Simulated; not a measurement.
# CF2SSi at 2 levels of theory: results, times and hardware

CF2SSi (SMILES F[Si]C(F)=S) has 5 atoms, and is taken here as neutral and with spin multiplicity 1. A run at the r²SCAN-D4/def2-SVP level (78 basis functions) finished in 2.0 s, on 1 thread of an Arm Neoverse V1. Every run below took under ten seconds.

Neighbour distances: Si–F 1.63 Å, C–S 1.62 Å, Si–C 1.92 Å, C–F 1.35 Å. Single points, run with an electronic-structure code. Hardware for each run: 1 thread of an Arm Neoverse V1.

| Method | Basis | Energy (hartree) | Wall time | Notes |
| --- | --- | --- | --- | --- |
| r²SCAN-D4 | def2-SVP (78 functions) | −924.89920 | 2.0 s | no search from other starts |
| HF | STO-3G (33 functions) | −912.19435 | 0.20 s |  |

No ratio is drawn from the two times, since the runs differ in settings.

The r²SCAN-D4/def2-SVP run was launched with `dft run input.yaml --threads 1 --pin off --max-ram 2610MiB --events-out events.jsonl --progress --plain --runs-dir runs`.

Each time is the wall time of a single run on a shared host, where other jobs can slow it. The times of the program are those of a development build of December 2026. Unless noted, its times include a search for a lower state from other starts. The results hold for the settings shown, and need not be converged.
